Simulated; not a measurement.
# The cost of calculations on Ge5

Ge5 has 5 atoms, and is taken here with a charge of −1 and with spin multiplicity 2. A run at the MP2/def2-TZVPD level (270 basis functions) took 48 s, on 4 threads of an Arm Neoverse V2, building on an earlier run. Every run below took under a minute.

Neighbour distances: Ge–Ge 2.44 to 2.77 Å. Single points, computed with an electronic-structure code. Settings: def2-TZVPD (270 functions); unrestricted; no search from other starts; started from an earlier run. Hardware for each run: 4 threads of an Arm Neoverse V2.
- LDA: 4.3 s; energy −10369.42734 hartree
- PBE-D4 (also forces): 8.5 s; energy −10383.62174 hartree
- r²SCAN-D4: 22 s; energy −10385.11462 hartree
- PBE0-D4: 28 s; energy −10383.85756 hartree
- B2PLYP (45 frozen orbitals): 31 s; energy −10383.31874 hartree
- MP2 (45 frozen orbitals): 48 s; energy −10378.10707 hartree, correlation energy −1.21396 hartree

No ratio to PBE-D4 is drawn for the higher levels, since the runs differ in settings. ⟨S²⟩ of the unrestricted determinant reaches 1.12, against 0.75 for a pure spin state.

The MP2 run was launched with `dft run in.yaml --threads 4 --pin off --events-out ev --progress --plain --max-ram 4787MiB`.

Each time is the wall time of a single run on a shared host, where other jobs can slow it. The times of the program are those of a development build of December 2026. Results belong to these settings; their convergence is not shown here.
